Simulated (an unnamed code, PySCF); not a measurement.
# C3H8AsBO: results and run times by method

C3H8AsBO (SMILES COC=CB[AsH2]) has 14 atoms, and is taken here as neutral and with spin multiplicity 1. A run at the r²SCAN/aug-cc-pVTZ level (473 basis functions) took 36 s in the unnamed code, on 4 threads of an Arm Neoverse N1.

Neighbour distances include: B–As 2.01 Å, C–O 1.34 to 1.41 Å, C–C 1.34 Å, B–C 1.53 Å. NMR calculation with field gradients, computed with PySCF 2.14.0 (with in-house routines). Settings: pcSseg-1 (166 functions); density fitting; PBE0. Result: mean C shielding 65.8 ppm, mean H shielding 26.74 ppm, HOMO–LUMO gap 5.08 eV.

Another geometry was used too. Neighbour distances include: B–As 2.04 Å, C–O 1.34 to 1.41 Å, C–C 1.34 Å, B–C 1.52 Å. Single point with forces, run with the unnamed code. Settings: aug-cc-pVTZ (473 functions). r²SCAN took 36 s on 4 threads of an Arm Neoverse N1. Result: energy −2455.01816 hartree, HOMO–LUMO gap 3.34 eV, dipole 4.01 D.

The r²SCAN/aug-cc-pVTZ run was launched with `dft run input.yaml --threads 4 --pin off --max-ram 10800MiB --backend cpu --events-out ev --progress --plain --runs-dir out`.

Times are wall-clock times, each measured once on a shared host, where other jobs can slow it. The unnamed code was a development build of December 2026, and later builds may differ in speed. Unless noted, its times include a search for a lower state from other starts. The results hold for the settings shown, and need not be converged.
